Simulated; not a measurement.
The cost of calculations on C6H7

C6H7 (SMILES CC=C[c+]1cc1) has 13 atoms, and is taken here with a charge of +1 and with spin multiplicity 1. A run at the r²SCAN-D4/def2-SVP level (119 basis functions) needed 1.8 s, on 2 threads of an Intel Xeon at 2.7 GHz. Every run below took under ten seconds.

Neighbour distances: C–C 1.35 to 1.45 Å, C–H 1.07 to 1.09 Å. Single points, computed with an electronic-structure code. Each run used 2 threads of an Intel Xeon at 2.7 GHz.

Method     Basis                     Energy (hartree)  Wall time  Notes
r²SCAN-D4  def2-SVP (119 functions)  −232.17242        1.8 s      no search from other starts
HF         STO-3G (37 functions)     −228.18566        0.27 s

No cost ratio is given, since the runs differ in settings.

The r²SCAN-D4/def2-SVP run was launched with:
    dft run input.yaml --threads 2 --pin off --max-ram 4350MiB --events-out events.jsonl --progress --plain --runs-dir runs

Each time is the wall time of a single run on a host shared with other jobs, which makes it rough. The program was a development build of December 2026, and later builds may differ in speed. Unless noted, its times include a search for a lower state from other starts. The results hold for the settings shown, and need not be converged.
